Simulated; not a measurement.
Timings for Be3Br4: PBE, RPA@PBE and more

Be3Br4 has 7 atoms, and is taken here with a charge of +1 and with spin multiplicity 2. A run at the RPA@PBE/def2-TZVP level (249 basis functions) took 23 s, on 4 threads of an Intel Xeon at 2.5 GHz, building on an earlier run.

Neighbour distances: Be–Br 1.91 to 2.21 Å, Be–Be 2.20 Å. Single points, computed with an electronic-structure code. Settings: def2-TZVP (249 functions); unrestricted; no search from other starts; started from an earlier run. Each one ran with 4 threads of an Intel Xeon at 2.5 GHz.

Method     Energy (hartree)  Correlation energy (hartree)  Wall time  Notes
PBE-D4     −10339.19795      –                             12 s       also forces
r²SCAN-D4  −10340.75403      –                             26 s
HF         −10333.59262      –                             23 s
PBE0-D4    −10339.57344      –                             27 s
B2PLYP     −10339.26772      –                             36 s       36 frozen orbitals
MP2        −10334.86108      −1.26845                      28 s       36 frozen orbitals
RPA@PBE    −10335.46787      −1.95425                      23 s       36 frozen orbitals

No ratio to PBE-D4 is drawn for the higher levels, since the runs differ in settings.

The RPA@PBE run was launched with:
    dft run in.yaml --threads 4 --pin off --events-out ev --progress --plain --max-ram 4787MiB

Each time is the wall time of a single run on a shared host, where other jobs can slow it. The times of the program are those of a development build of December 2026. The results hold for the settings shown, and need not be converged.
